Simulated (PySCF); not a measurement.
# What revPBE and TPSSh cost for C3H3N4PrS3

C3H3N4PrS3 has 14 atoms, and is taken here as neutral and with spin multiplicity 1. A run at the TPSSh level (200 basis functions) took 67 s in PySCF, on 4 threads of an Intel Xeon at 2.5 GHz (Skylake/Cascade Lake), building on an earlier run. Every run below took under five minutes.

Neighbour distances: Pr–N 2.31 to 2.61 Å, C–S 1.58 Å, C–N 1.20 Å, N–H 1.02 Å. Single points with forces, computed with PySCF 2.14.0. Settings: Pr lcecp-1-SVP with ECP48, N def2-SVP, C def2-SVP, S def2-SVP, H def2-SVP (200 functions); density fitting; 2 f electrons in the core, outside the multiplicity; started from an earlier run. Each run used 4 threads of an Intel Xeon at 2.5 GHz (Skylake/Cascade Lake).
- revPBE: 42 s; energy −1561.92608 hartree, HOMO–LUMO gap 3.43 eV, dipole 5.70 D
- TPSSh: 67 s; energy −1562.24742 hartree, HOMO–LUMO gap 4.27 eV, dipole 5.76 D

No cost ratio is given, because of a start from an earlier run.

The TPSSh run was launched with `OMP_NUM_THREADS=4 python run.py`.

Times are wall-clock times, each measured once on a host shared with other jobs, which makes it rough. The results hold for the settings shown, and need not be converged.
